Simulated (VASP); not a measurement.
# What PBE and r²SCAN cost for C16H5F

The system is a slab of composition C16H5F. A run at the r²SCAN-D3(BJ) level (22 atoms, 2×2×1 k mesh) took 8.3 min in VASP, with 1 MPI rank on an Intel Xeon (Emerald Rapids).

Cell: 22 atoms, edges of 5.049, 5.049 and 16.676 Å, angles of 90°, 90° and 60°. Single point with forces, stress and fields on a grid, run with VASP 6.6.1. Settings: plane waves to 520 eV with PAW (C, F, H); a 3×3×1 k mesh; no spin polarisation. PBE-D3(BJ) took 3.0 min with 1 MPI rank on an AMD EPYC 9R45 (Zen 5). Result: no gap, largest force 1.655 eV/Å.

The forces show that the atoms are well away from equilibrium.

Another structure of this composition: 22 atoms, edges of 5.049, 5.049 and 15.676 Å, angles of 90°, 90° and 60°. Single point with forces and stress, computed with VASP 6.6.1. Settings: plane waves to 580 eV with PAW (C, F, H); a 2×2×1 k mesh; no spin polarisation. r²SCAN-D3(BJ) took 8.3 min with 1 MPI rank on an Intel Xeon (Emerald Rapids). Result: gap 0.08 eV, largest force 3.056 eV/Å.

The forces show that the atoms are well away from equilibrium. The time of r²SCAN-D3(BJ) includes a first step with PBE, which took 2.8 min.

Each step of the r²SCAN-D3(BJ) run was launched with `mpirun -np 1 vasp_std > vasp.out`.

Times are wall-clock times, each measured once on a host shared with other jobs, which makes it rough. Gaps lie between the cell's highest filled and lowest empty level on the k mesh. The 2×2×1 and 3×3×1 meshes are coarse, and a denser one would cost more. Results belong to these settings; their convergence is not shown here.
